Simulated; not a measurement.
# How long does PBE0 take for C14H15IO4S?

C14H15IO4S has 35 atoms, and is taken here with a charge of −1 and with spin multiplicity 2. A run at the PBE0-D4/def2-TZVP level (735 basis functions) finished in 35 s, on one NVIDIA H100 GPU and 2 threads of an AMD EPYC 7R13 (Zen 3), building on an earlier run.

Neighbour distances include: C–I 2.13 Å, S–O 1.50 to 1.51 Å, C–S 1.83 Å, C–O 1.36 to 1.43 Å. No bond of normal length joins C7H7IO, C6H5 and CH3O3S, which come within 2.17 Å. Single points, run with an electronic-structure code. Settings: def2-TZVP (735 functions); unrestricted; no search from other starts; density fitting; core potential; started from an earlier run. Each one ran with one NVIDIA H100 GPU and 2 threads of an AMD EPYC 7R13 (Zen 3).
- PBE-D4: 15 s; energy −1538.51081 hartree
- PBE0-D4: 35 s; energy −1538.59128 hartree

No ratio is drawn from the two times, because of a start from an earlier run.

The PBE0-D4 run was launched with `dft run in.yaml --threads 2 --pin off --events-out ev --progress --plain --max-ram 32768MiB --backend cuda --devices 0, --max-vram 18GiB`.

Each time is the wall time of a single run on a shared host, where other jobs can slow it. Other jobs may have used the GPU too. The times of the program are those of a development build of December 2026. Results belong to these settings; their convergence is not shown here.
